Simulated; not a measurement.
# How long does G₀W₀@PBE take for NaGaSe2?

The system is a crystal of composition NaGaSe2. A run at the G₀W₀@PBE level (4 atoms, 4×4×4 k mesh) needed 22 min, on 2 threads of an Arm Neoverse V2.

Cell: 4 atoms, space group R-3m, edges of 7.263 Å, angles of 30.3°, 21.59 Å³ per atom. Single points, computed with an electronic-structure code. Settings: no spin polarisation.

| Method | Basis | k mesh | Gap (eV) | Pressure (GPa) | Largest force (eV/Å) | Wall time | Hardware | Notes |
| --- | --- | --- | --- | --- | --- | --- | --- | --- |
| PBE | PAW, 420 eV | 8×8×8 | 0.57 | 1.8 | 0.129 | 12 s | 2 threads, Arm Neoverse N1 | also forces, stress and bands on a path |
| r²SCAN | PAW, 500 eV | 8×8×8 | 0.94 | 0.0 | 0.000 | 25 s | 2 threads, Arm Neoverse N1 | also forces, stress and bands on a path |
| HSE06 | PAW, 420 eV | 6×6×6 | 1.31 | −0.2 | 0.118 | 12 min | 2 threads, Arm Neoverse N1 | also forces, stress and bands on a path |
| PBE0 | PAW, 420 eV | 6×6×6 | 1.96 | −0.3 | 0.130 | 12 min | 2 threads, Arm Neoverse N1 | also forces, stress and bands on a path |
| G₀W₀@HSE06 | PAW, 420 eV | 4×4×4 | 1.82 | – | – | 9.7 min | 2 threads, Arm Neoverse V2 | 324 empty bands; screening to 140 eV; contour deformation |
| G₀W₀@LDA | PAW, 420 eV | 4×4×4 | 1.31 | – | – | 5.7 min | 2 threads, Arm Neoverse V2 | 324 empty bands; screening to 140 eV; contour deformation |
| G₀W₀@PBE | PAW, 420 eV | 4×4×4 | 1.39 | – | – | 22 min | 2 threads, Arm Neoverse V2 | 596 empty bands; screening to 210 eV; contour deformation |

No ratio to PBE is drawn for the higher levels, since the runs differ in hardware or settings. The 1.82 eV of G₀W₀@HSE06 is a quasiparticle gap; its starting point has 1.42 eV.

Starting cell: 4 atoms, space group R-3m, edges of 7.359 Å, angles of 30.2°, 22.35 Å³ per atom. Relaxations of cell and atoms, computed with an electronic-structure code. Settings: an 8×8×8 k mesh; no spin polarisation. Each run used 2 threads of an Arm Neoverse N1.

| Method | Basis | Relaxed volume (Å³/atom) | Gap (eV) | Wall time | Notes |
| --- | --- | --- | --- | --- | --- |
| PBEsol | PAW, 420 eV | 21.36 | 0.50 | 62 s | also fields on a grid |
| r²SCAN | PAW, 500 eV | 21.59 | 0.94 | 1.8 min |  |

No ratio is drawn from the two times, since the runs differ in settings.

The G₀W₀@PBE run was launched with `dft run input.yaml --threads 2 --pin off --max-ram 3686MiB --backend cpu --events-out ev --progress --plain --runs-dir out`.

Times are wall-clock times, each measured once on a shared host, where other jobs can slow it. The times of the program are those of a development build of December 2026. Gaps are read on the k mesh, which can miss the band edges. The results hold for the settings shown, and need not be converged.
